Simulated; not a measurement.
# What PBE and PBE0 cost for C9H10O

C9H10O (SMILES C#Cc1ccccc1.CO) has 20 atoms, and is taken here as neutral and with spin multiplicity 1. A geometry optimisation at the PBE0-D4/def2-TZVP level (370 basis functions) took 2.5 min, on 8 threads of an Intel Xeon Platinum 8259CL (Cascade Lake). Every run below took under five minutes.

Neighbour distances at the start: C–O 1.41 Å, C–C 1.23 to 1.43 Å, O–H 0.98 Å, C–H 1.08 to 1.12 Å. No bond of normal length joins C8H6 and CH4O, which come within 2.28 Å. Geometry optimisation, computed with an electronic-structure code. Settings: def2-TZVP (370 functions). PBE0-D4 took 2.5 min on 8 threads of an Intel Xeon Platinum 8259CL (Cascade Lake). Result: energy −423.78493 hartree, dipole 2.05 D.

Neighbour distances at the start: C–O 1.41 Å, C–C 1.20 to 1.42 Å, O–H 0.96 Å, C–H 1.05 to 1.10 Å. No bond of normal length joins C8H6 and CH4O, which come within 2.42 Å. Geometry optimisation, computed with an electronic-structure code. Settings: def2-SVP (190 functions). PBE-D4 took 26 s on 8 threads of an Arm Neoverse V2. Result: energy −423.28591 hartree, dipole 1.87 D.

The PBE0-D4/def2-TZVP run was launched with `dft run input.yaml --threads 8 --pin off --max-ram 22528MiB --backend cpu --events-out ev --progress --plain --runs-dir out`.

Times are wall-clock times, each measured once on a host shared with other jobs, which makes it rough. The times of the program are those of a development build of December 2026. Unless noted, its times include a search for a lower state from other starts. The results hold for the settings shown, and need not be converged.
